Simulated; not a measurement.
# The cost of calculations on C2H2ClFNa

C2H2ClFNa has 7 atoms, and is taken here as neutral and with spin multiplicity 2. A run at the r²SCAN-D4/def2-SVP level (85 basis functions) took 7.5 s, on 1 thread of an Arm Neoverse V2.

Neighbour distances include: Na–Cl 2.32 Å, Na–F 2.01 Å, Na–C 2.62 to 2.82 Å, C–F 1.37 Å. Single points, run with an electronic-structure code. Settings: unrestricted. Each one ran with 1 thread of an Arm Neoverse V2.
- r²SCAN-D4 (def2-SVP, 85 functions; no search from other starts): 7.5 s; energy −799.22379 hartree
- HF (STO-3G, 35 functions): 0.32 s; energy −788.45202 hartree

No cost ratio is given, since the runs differ in settings. ⟨S²⟩ of the unrestricted determinant reaches 1.06, against 0.75 for a pure spin state.

The r²SCAN-D4/def2-SVP run was launched with `dft run input.yaml --threads 1 --pin off --max-ram 2610MiB --events-out events.jsonl --progress --plain --runs-dir runs`.

Each time is the wall time of a single run on a shared host, where other jobs can slow it. The program was a development build of December 2026, and later builds may differ in speed. Unless noted, its times include a search for a lower state from other starts. The results hold for the settings shown, and need not be converged.
